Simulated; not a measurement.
# The cost of calculations on Ca3Te2

Ca3Te2 has 5 atoms, and is taken here as neutral and with spin multiplicity 5, which need not be its ground state. A run at the CCSD(T)/def2-SVP level (124 basis functions) finished in 4.8 s, on one NVIDIA H100 GPU and 2 threads of an AMD EPYC 7R13 (Zen 3), building on an earlier run.

Neighbour distances: Ca–Te 3.09 Å, Ca–Ca 4.38 to 4.39 Å. Single points, run with an electronic-structure code. Settings: unrestricted; no search from other starts; core potential; started from an earlier run.

| Method | Basis | Energy (hartree) | Correlation energy (hartree) | Wall time | Hardware | Notes |
| --- | --- | --- | --- | --- | --- | --- |
| PBE-D4 | def2-TZVP (208 functions) | −2568.27725 | – | 10 s | 2 threads, AMD EPYC 7R13 (Zen 3) |  |
| r²SCAN-D4 | def2-TZVP (208 functions) | −2569.05526 | – | 26 s | 2 threads, AMD EPYC 7R13 (Zen 3) |  |
| CAM-B3LYP-D4 | def2-TZVP (208 functions) | −2569.02313 | – | 21 s | 2 threads, AMD EPYC 7R13 (Zen 3) |  |
| PBE0-D4 | def2-TZVP (208 functions) | −2568.45408 | – | 19 s | 2 threads, AMD EPYC 7R13 (Zen 3) |  |
| PBE-QIDH | def2-TZVP (208 functions) | −2567.81967 | – | 25 s | 2 threads, AMD EPYC 7R13 (Zen 3) | 23 frozen orbitals |
| MP2 | def2-TZVP (208 functions) | −2565.97395 | −1.49300 | 18 s | 2 threads, AMD EPYC 7R13 (Zen 3) | 23 frozen orbitals |
| CCSD(T) | def2-SVP (124 functions) | −2564.83405 | −0.62596 | 4.8 s | 1 × NVIDIA H100 + 2 threads, AMD EPYC 7R13 (Zen 3) | 23 frozen orbitals |

No ratio to PBE-D4/def2-TZVP is drawn for the higher levels, because of different hardware or settings or a start from an earlier run.

The CCSD(T)/def2-SVP run was launched with `dft run in.yaml --threads 2 --pin off --events-out ev --progress --plain --max-ram 32768MiB --backend cuda --devices 0, --max-vram 18GiB`.

Each time is the wall time of a single run on a host shared with other jobs, which makes it rough. Other jobs may have used the GPU too. The times of the program are those of a development build of December 2026. Results belong to these settings; their convergence is not shown here.
